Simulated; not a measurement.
# Timings for Ca2SnS4: PBEsol and r²SCAN

The system is a crystal of composition Ca2SnS4. A relaxation of cell and atoms at the r²SCAN+rVV10 level (7 atoms, 6×4×4 k mesh) finished in 2.3 min, on 2 threads of an AMD EPYC 7R13 (Zen 3). Every run below took under five minutes.

Starting cell: 7 atoms, space group Pmmm, edges of 3.779, 5.534 and 8.964 Å, angles of 90°, 114.9° and 90°, 24.29 Å³ per atom. Relaxation of cell and atoms, computed with an electronic-structure code. Settings: plane waves to 500 eV with PAW; a 6×4×4 k mesh; no spin polarisation. r²SCAN+rVV10 took 2.3 min on 2 threads of an AMD EPYC 7R13 (Zen 3). Result: relaxed volume 24.59 Å³/atom, gap 0.45 eV.

Starting cell: 14 atoms, space group P1, edges of 7.503, 5.548 and 8.927 Å, angles of 90.8°, 115.5° and 90.1°, 23.95 Å³ per atom. Relaxation of cell and atoms, computed with an electronic-structure code. Further output: fields on a grid. Settings: plane waves to 420 eV with PAW; a 4×4×2 k mesh; no spin polarisation. PBEsol took 62 s on one NVIDIA H100 GPU and 2 threads of an AMD EPYC 7R13 (Zen 3). Result: relaxed volume 24.78 Å³/atom, gap 0.51 eV.

The r²SCAN+rVV10 run was launched with `dft run input.yaml --threads 2 --pin off --max-ram 20275MiB --backend cpu --events-out ev --progress --plain --runs-dir out`.

Times are wall-clock times, each measured once on a host shared with other jobs, which makes it rough. Other jobs may have used the GPU too. The times of the program are those of a development build of December 2026. Gaps are read on the k mesh, which can miss the band edges. The results hold for the settings shown, and need not be converged.
